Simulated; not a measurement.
# What PBE and HSE06 cost for MgF2

The system is a crystal of composition MgF2. A run at the HSE06 level (6 atoms, 4×4×4 k mesh) finished in 67 s, on 4 threads of an Arm Neoverse V1. Every run below took under five minutes.

Cell: 6 atoms, space group Imma, edges of 5.766, 5.766 and 6.346 Å, angles of 123.3°, 123.3° and 39.1°, 18.02 Å³ per atom. Single points with forces, stress and bands on a path, computed with an electronic-structure code. Settings: no spin polarisation. Each one ran with 4 threads of an Arm Neoverse V1.
- PBE (plane waves to 420 eV with PAW; 8×8×6 mesh): 6.0 s; gap 6.51 eV, pressure 2.3 GPa, largest force 0.076 eV/Å
- r²SCAN (plane waves to 500 eV with PAW; 8×8×6 mesh): 13 s; gap 7.34 eV, pressure 0.0 GPa, largest force 0.001 eV/Å
- HSE06 (plane waves to 420 eV with PAW; 4×4×4 mesh; also fields on a grid): 67 s; gap 8.60 eV, pressure 0.4 GPa, largest force 0.039 eV/Å
- PBE0 (plane waves to 420 eV with PAW; 4×4×4 mesh): 65 s; gap 9.38 eV, pressure 0.4 GPa, largest force 0.039 eV/Å

No ratio to PBE is drawn for r²SCAN, HSE06 or PBE0, since the runs differ in settings.

Starting cell: 6 atoms, space group C2/m, edges of 5.588, 5.588 and 6.764 Å, angles of 126°, 126° and 41.3°, 18.08 Å³ per atom. Relaxations of cell and atoms, computed with an electronic-structure code. Settings: a 6×6×4 k mesh; no spin polarisation.
- PBE (plane waves to 420 eV with PAW (an earlier set); also fields on a grid): 44 s on 4 threads of an Intel Xeon Platinum 8259CL (Cascade Lake); relaxed volume 18.80 Å³/atom, gap 6.41 eV
- r²SCAN (plane waves to 500 eV with PAW (an earlier set)): 38 s on 4 threads of an Intel Xeon 6975P-C (Granite Rapids); relaxed volume 18.09 Å³/atom, gap 7.34 eV

No cost ratio is given, since the runs differ in hardware and settings.

The HSE06 run was launched with `dft run input.yaml --threads 4 --pin off --max-ram 6451MiB --backend cpu --events-out ev --progress --plain --runs-dir out`.

Times are wall-clock times, each measured once on a host shared with other jobs, which makes it rough. The program was a development build of December 2026, and later builds may differ in speed. Gaps are read on the k mesh, which can miss the band edges. Results belong to these settings; their convergence is not shown here.
